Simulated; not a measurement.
# CH8BNO at 2 levels of theory: results, times and hardware

CH8BNO (SMILES C[BH-]([NH3+])O) has 12 atoms, and is taken here as neutral and with spin multiplicity 3, which need not be its ground state. A run at the PBE0/def2-TZVPD level (223 basis functions) took 26 s, on 2 threads of an Arm Neoverse V1.

Neighbour distances include: B–O 1.43 Å, B–N 1.72 Å, B–C 1.61 Å, O–H 0.96 Å. Single point, run with an electronic-structure code. Settings: def2-TZVPD (223 functions); unrestricted. PBE0 took 26 s on 2 threads of an Arm Neoverse V1. Result: energy −197.43887 hartree.

Another geometry was used too. Neighbour distances include: B–O 1.41 Å, B–N 1.80 Å, B–C 1.62 Å, O–H 0.96 Å. Single point, run with an electronic-structure code. Settings: def2-SVP (96 functions); unrestricted; no search from other starts. r²SCAN-D4 took 3.3 s on 2 threads of an Arm Neoverse V1. Result: energy −197.29164 hartree.

The PBE0/def2-TZVPD run was launched with `dft run input.yaml --threads 2 --pin off --max-ram 4350MiB --events-out events.jsonl --progress --plain --runs-dir runs`.

Times are wall-clock times, each measured once on a shared host, where other jobs can slow it. The times of the program are those of a development build of December 2026. Unless noted, its times include a search for a lower state from other starts. The results hold for the settings shown, and need not be converged.
